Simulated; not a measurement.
# What PBE and r²SCAN cost for Ga7BAs8

The system is a periodic cell of composition Ga7BAs8. A relaxation of cell and atoms at the r²SCAN level (16 atoms, 4×4×4 k mesh) finished in 5.6 min, on 8 threads of an Arm Neoverse V1. Every run below took under ten minutes.

Starting cell: 16 atoms, space group P1, edges of 6.789, 6.789 and 7.840 Å, angles of 90°, 106.8° and 99.6°, 21.29 Å³ per atom. Relaxations of cell and atoms, run with an electronic-structure code. Settings: a 4×4×4 k mesh; no spin polarisation.

| Method | Basis | Relaxed volume (Å³/atom) | Gap (eV) | Wall time | Hardware |
| --- | --- | --- | --- | --- | --- |
| PBE | PAW (an earlier set), 420 eV | 22.24 | 0.32 | 86 s | 8 threads, Intel Xeon 6975P-C (Granite Rapids) |
| PBEsol | PAW (an earlier set), 420 eV | 21.30 | 0.53 | 1.7 min | 8 threads, Intel Xeon 6975P-C (Granite Rapids) |
| r²SCAN | PAW (an earlier set), 500 eV | 21.41 | 0.97 | 5.6 min | 8 threads, Arm Neoverse V1 |

No ratio to PBE is drawn for r²SCAN, since the runs differ in hardware and settings.

The r²SCAN run was launched with `dft run input.yaml --threads 8 --pin off --max-ram 22528MiB --backend cpu --events-out ev --progress --plain --runs-dir out`.

Times are wall-clock times, each measured once on a host shared with other jobs, which makes it rough. The times of the program are those of a development build of December 2026. Gaps are read on the k mesh, which can miss the band edges. Results belong to these settings; their convergence is not shown here.
